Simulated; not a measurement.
# C2H10BNOSi at 2 levels of theory: results, times and hardware

C2H10BNOSi (SMILES CC(O)([SiH3])BN) has 16 atoms, and is taken here as neutral and with spin multiplicity 1. A geometry optimisation at the B3LYP/6-31G level (78 basis functions) took 3.4 min, on 1 thread of an Intel Xeon at 2.5 GHz (Skylake/Cascade Lake). Every run below took under five minutes.

Neighbour distances at the start include: Si–C 1.96 Å, C–O 1.43 Å, C–C 1.56 Å, B–N 1.53 Å. Geometry optimisations, computed with an electronic-structure code.
- r²SCAN (STO-3G, 44 functions; no search from other starts): 69 s on 1 thread of an Intel Xeon Platinum 8259CL (Cascade Lake); energy −520.06858 hartree, dipole 0.91 D
- B3LYP (6-31G, 78 functions): 3.4 min on 1 thread of an Intel Xeon at 2.5 GHz (Skylake/Cascade Lake); energy −526.48849 hartree, dipole 0.85 D

No ratio is drawn from the two times, since the runs differ in hardware and settings.

The B3LYP/6-31G run was launched with `dft run input.yaml --threads 1 --pin off --max-ram 2048MiB --backend cpu --events-out ev --progress --plain --runs-dir out`.

Times are wall-clock times, each measured once on a shared host, where other jobs can slow it. The program was a development build of December 2026, and later builds may differ in speed. Unless noted, its times include a search for a lower state from other starts. The results hold for the settings shown, and need not be converged.
